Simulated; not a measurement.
# C3HOSe at 2 levels of theory: results, times and hardware

C3HOSe (SMILES C#CC(=O)[Se]) has 6 atoms, and is taken here as neutral and with spin multiplicity 2. A run at the r²SCAN-D4/def2-SVP level (93 basis functions) finished in 4.2 s, on 2 threads of an Intel Xeon at 2.5 GHz (Skylake/Cascade Lake). Every run below took under ten seconds.

Neighbour distances: C–Se 1.96 Å, C–O 1.19 Å, C–C 1.20 to 1.42 Å, C–H 1.05 Å. Single points, run with an electronic-structure code. Settings: unrestricted. Each one ran with 2 threads of an Intel Xeon at 2.5 GHz (Skylake/Cascade Lake).
- r²SCAN-D4 (def2-SVP, 93 functions; no search from other starts): 4.2 s; energy −2591.03710 hartree
- HF (STO-3G, 39 functions): 5.4 s; energy −2560.06295 hartree

No cost ratio is given, since the runs differ in settings. ⟨S²⟩ of the unrestricted determinant reaches 1.39, against 0.75 for a pure spin state.

The r²SCAN-D4/def2-SVP run was launched with `dft run input.yaml --threads 2 --pin off --max-ram 4350MiB --events-out events.jsonl --progress --plain --runs-dir runs`.

Each time is the wall time of a single run on a host shared with other jobs, which makes it rough. The times of the program are those of a development build of December 2026. Unless noted, its times include a search for a lower state from other starts. Results belong to these settings; their convergence is not shown here.
